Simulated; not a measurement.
# The cost of calculations on HfNH3Cl4

HfNH3Cl4 has 9 atoms, and is taken here as neutral and with spin multiplicity 1. A geometry optimisation at the B3LYP-D4/def2-SVP level (133 basis functions) finished in 27 s, on 4 threads of an Arm Neoverse V1. Every run below took under a minute.

Neighbour distances at the start: Hf–Cl 2.35 Å, Hf–N 2.15 Å, Cl–H 1.34 Å, N–H 1.02 Å. No bond of normal length joins HfNH2Cl3 and HCl, which come within 2.25 Å. Geometry optimisation, run with an electronic-structure code. Settings: def2-SVP (133 functions); core potential. B3LYP-D4 took 27 s on 4 threads of an Arm Neoverse V1. Result: energy −1945.14269 hartree, dipole 3.17 D.

Neighbour distances at the start: Hf–Cl 2.34 to 2.35 Å, Hf–N 2.15 Å, Cl–H 1.34 Å, N–H 1.03 Å. No bond of normal length joins HfNH2Cl3 and HCl, which come within 2.25 Å. Geometry optimisation, computed with an electronic-structure code. Settings: def2-SVP (133 functions); core potential. PBE-D4 took 30 s on 4 threads of an Arm Neoverse V2. Result: energy −1944.31644 hartree, dipole 5.88 D.

The B3LYP-D4 run was launched with `dft run input.yaml --threads 4 --pin off --max-ram 5120MiB --backend cpu --events-out ev --progress --plain --runs-dir out`.

Each time is the wall time of a single run on a shared host, where other jobs can slow it. The times of the program are those of a development build of December 2026. Unless noted, its times include a search for a lower state from other starts. The results hold for the settings shown, and need not be converged.
